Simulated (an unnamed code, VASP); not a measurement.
CsBS2 at 2 levels of theory: results, times and hardware

The system is a crystal of composition CsBS2. A relaxation of cell and atoms at the r²SCAN+rVV10 level (8 atoms, 6×6×6 k mesh) took 53 min in VASP, with 1 MPI rank on an AMD EPYC (Zen 5).

Starting cell: 8 atoms, space group I-42d, edges of 6.082 Å, angles of 115.5°, 115.5° and 98°, 21.01 Å³ per atom. Relaxation of cell and atoms, run with VASP 6.6.1. Settings: plane waves to 550 eV with PAW (B, Cs_sv, S); a 6×6×6 k mesh; no spin polarisation. r²SCAN+rVV10 took 53 min with 1 MPI rank on an AMD EPYC (Zen 5). Result: relaxed volume 21.50 Å³/atom, gap 2.70 eV.

The time of r²SCAN+rVV10 includes a first relaxation with PBE, which took 6.8 min.

Starting cell: 8 atoms, space group P1, edges of 6.005, 6.127 and 5.959 Å, angles of 115.9°, 113.8° and 98.7°, 20.69 Å³ per atom. Relaxation of cell and atoms, computed with the unnamed code. Settings: plane waves to 420 eV with PAW; a 4×4×4 k mesh; no spin polarisation; PBEsol on 4 threads of an Arm Neoverse V2. Result: relaxed volume 21.02 Å³/atom, gap 2.48 eV.

Each step of the r²SCAN+rVV10 run was launched with:
    mpirun -np 1 vasp_std > vasp.out

Times are wall-clock times, each measured once on a shared host, where other jobs can slow it. Gaps are read on the k mesh, which can miss the band edges. Results belong to these settings; their convergence is not shown here.
